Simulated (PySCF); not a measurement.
# Timings for C7H11O2Pr: TPSSh and CAM-B3LYP

C7H11O2Pr has 21 atoms, and is taken here as neutral and with spin multiplicity 1. A run at the CAM-B3LYP level (214 basis functions) needed 30 s in PySCF, on 4 threads of an Arm Neoverse V2, building on an earlier run. Every run below took under a minute.

Neighbour distances include: Pr–O 2.14 Å, Pr–C 2.81 to 2.82 Å, C–O 1.38 Å, C–C 1.41 to 1.42 Å. Single points with forces, run with PySCF 2.14.0. Settings: Pr lcecp-1-SVP with ECP48, C def2-SVP, H def2-SVP, O def2-SVP (214 functions); density fitting; 2 f electrons in the core, outside the multiplicity; started from an earlier run. Hardware for each run: 4 threads of an Arm Neoverse V2.

| Method | Energy (hartree) | HOMO–LUMO gap (eV) | Dipole (D) | Wall time |
| --- | --- | --- | --- | --- |
| CAM-B3LYP | −456.25394 | 7.05 | 0.62 | 30 s |
| TPSSh | −456.54175 | 4.27 | 0.63 | 38 s |

No cost ratio is given, because of a start from an earlier run.

The CAM-B3LYP run was launched with `OMP_NUM_THREADS=4 python run.py`.

Times are wall-clock times, each measured once on a host shared with other jobs, which makes it rough. Results belong to these settings; their convergence is not shown here.
